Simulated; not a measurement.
# CH4Mg2 at 6 levels of theory: results, times and hardware

CH4Mg2 (SMILES [CH3][Mg][MgH]) has 7 atoms, and is taken here as neutral and with spin multiplicity 1. A run at the CCSD(T)/def2-TZVPP level (151 basis functions) needed 37 s, on 2 threads of an Arm Neoverse V1. Every run below took under a minute.

Neighbour distances: Mg–Mg 2.88 Å, Mg–C 2.10 Å, Mg–H 1.73 Å, C–H 1.10 Å. Single points, run with an electronic-structure code. Settings: def2-TZVPP (151 functions). Hardware for each run: 2 threads of an Arm Neoverse V1.

| Method | Energy (hartree) | Correlation energy (hartree) | HOMO–LUMO gap (eV) | Wall time | Notes |
| --- | --- | --- | --- | --- | --- |
| PBE-D4 | −440.34174 | – | – | 1.4 s |  |
| r²SCAN-D4 | −440.56516 | – | – | 3.8 s |  |
| B3LYP-D4 | −440.70655 | – | – | 2.0 s |  |
| PBE0-D4 | −440.38806 | – | 4.05 | 2.0 s |  |
| ωB97M-V | −440.58901 | – | – | 7.5 s |  |
| CCSD(T) | −440.03705 | −0.63908 | – | 37 s | 3 frozen orbitals |

At the same numerical settings on the same kind of machine, r²SCAN-D4 took about 2.6 times as long as PBE-D4, ωB97M-V about 5.2 times and CCSD(T) about 26 times.

The CCSD(T) run was launched with `dft run in.yaml --threads 2 --pin off --events-out ev --progress --plain --max-ram 4352MiB`.

Times are wall-clock times, each measured once on a shared host, where other jobs can slow it. The times of the program are those of a development build of December 2026. Unless noted, its times include a search for a lower state from other starts. The results hold for the settings shown, and need not be converged.
